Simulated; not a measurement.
# The cost of calculations on Ga64SO95

The system is a supercell of composition Ga64SO95 with a charge of +1 per cell. A run at the HSE06 level (160 atoms, 1×1×1 k mesh) finished in 2.0 min, on one NVIDIA H100 GPU and 4 threads of an AMD EPYC 7R13 (Zen 3), building on an earlier run. Every run below took under five minutes.

Cell: 160 atoms, edges of 12.456, 12.333 and 11.754 Å, angles of 90°, 103.7° and 90°, 10.96 Å³ per atom. Single points with forces, computed with an electronic-structure code. Settings: spin-polarised; total moment held. Each one ran with one NVIDIA H100 GPU and 4 threads of an AMD EPYC 7R13 (Zen 3).

| Method | Basis | k mesh | Gap (eV) | Largest force (eV/Å) | Net moment (μB) | Wall time | Notes |
| --- | --- | --- | --- | --- | --- | --- | --- |
| PBE | PAW (an earlier set), 420 eV | 2×2×2 shifted | 0.86 | 0.037 | 1.00 | 72 s | started from an earlier run; also populations, field gradients and analysis of states |
| r²SCAN | PAW (an earlier set), 500 eV | 1×1×1 | 1.37 | 0.239 | 1.00 | 6.9 s |  |
| HSE06 | PAW (an earlier set), 420 eV | 1×1×1 | 2.38 | 0.399 | 1.00 | 2.0 min | started from an earlier run; also populations, field gradients and analysis of states |

No ratio to PBE is drawn for r²SCAN or HSE06, since the runs differ in settings.

Times are wall-clock times, each measured once on a shared host, where other jobs can slow it. Other jobs may have used the GPU too. The times of the program are those of a development build of December 2026. With spin, its times can include a search for a lower state. Gaps lie between the cell's highest filled and lowest empty level on the k mesh. The results hold for the settings shown, and need not be converged.
